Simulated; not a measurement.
# How long does HSE06 take for AgGaSeS?

The system is a crystal of composition AgGaSeS. A run at the HSE06 level (8 atoms, 4×4×4 k mesh) took 5.1 min, on 4 threads of an Arm Neoverse V1.

Cell: 8 atoms, space group I2_12_12_1, edges of 6.776 Å, angles of 129.7°, 127.5° and 75.7°, 23.09 Å³ per atom. Single points with forces, stress and bands on a path, run with an electronic-structure code. Settings: no spin polarisation. Hardware for each run: 4 threads of an Arm Neoverse V1.

| Method | Basis | k mesh | Gap (eV) | Pressure (GPa) | Largest force (eV/Å) | Wall time | Notes |
| --- | --- | --- | --- | --- | --- | --- | --- |
| PBE | PAW, 420 eV | 6×6×6 | 0.77 | 2.0 | 0.231 | 36 s |  |
| r²SCAN | PAW, 500 eV | 6×6×6 | 1.25 | 0.0 | 0.003 | 39 s | also fields on a grid |
| HSE06 | PAW, 420 eV | 4×4×4 | 1.86 | 0.6 | 0.057 | 5.1 min |  |
| PBE0 | PAW, 420 eV | 4×4×4 | 2.50 | 0.4 | 0.077 | 5.1 min |  |

No ratio to PBE is drawn for r²SCAN, HSE06 or PBE0, since the runs differ in settings.

Starting cell: 8 atoms, space group I2_12_12_1, edges of 6.884 Å, angles of 130.1°, 128.4° and 74.6°, 23.83 Å³ per atom. Relaxation of cell and atoms, computed with an electronic-structure code. Settings: plane waves to 500 eV with PAW; a 6×6×6 k mesh; no spin polarisation. r²SCAN took 2.6 min on 4 threads of an Arm Neoverse V1. Result: relaxed volume 23.09 Å³/atom, gap 1.25 eV.

The HSE06 run was launched with `dft run input.yaml --threads 4 --pin off --max-ram 5529MiB --backend cpu --events-out ev --progress --plain --runs-dir out`.

Each time is the wall time of a single run on a host shared with other jobs, which makes it rough. The program was a development build of December 2026, and later builds may differ in speed. Gaps are read on the k mesh, which can miss the band edges. Results belong to these settings; their convergence is not shown here.
